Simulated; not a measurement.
# BaPtGe3 at 2 levels of theory: results, times and hardware

The system is a crystal of composition BaPtGe3. A run at the r²SCAN level (5 atoms, 6×6×6 k mesh) took 28 s, on 1 thread of an Intel Xeon Platinum 8375C (Ice Lake). Every run below took under five minutes.

Cell: 5 atoms, space group R3m, edges of 4.935 Å, angles of 85.5°, 23.83 Å³ per atom. Single points with forces and stress, run with an electronic-structure code. Settings: a 6×6×6 k mesh; no spin polarisation. Hardware for each run: 1 thread of an Intel Xeon Platinum 8375C (Ice Lake).
- PBE (plane waves to 420 eV with PAW; also bands on a path, DOS, Bader charges, populations and fields on a grid): 1.8 min; gap 0.18 eV, pressure 0.0 GPa, largest force 0.005 eV/Å
- r²SCAN (plane waves to 500 eV with PAW): 28 s; gap 0.32 eV, pressure −1.9 GPa, largest force 0.303 eV/Å

No cost ratio is given, since the runs differ in settings.

The r²SCAN run was launched with `dft run input.yaml --threads 1 --pin off --max-ram 2560MiB --backend cpu --events-out ev --progress --plain --runs-dir out`.

Times are wall-clock times, each measured once on a host shared with other jobs, which makes it rough. The times of the program are those of a development build of December 2026. Gaps are read on the k mesh, which can miss the band edges. Results belong to these settings; their convergence is not shown here.
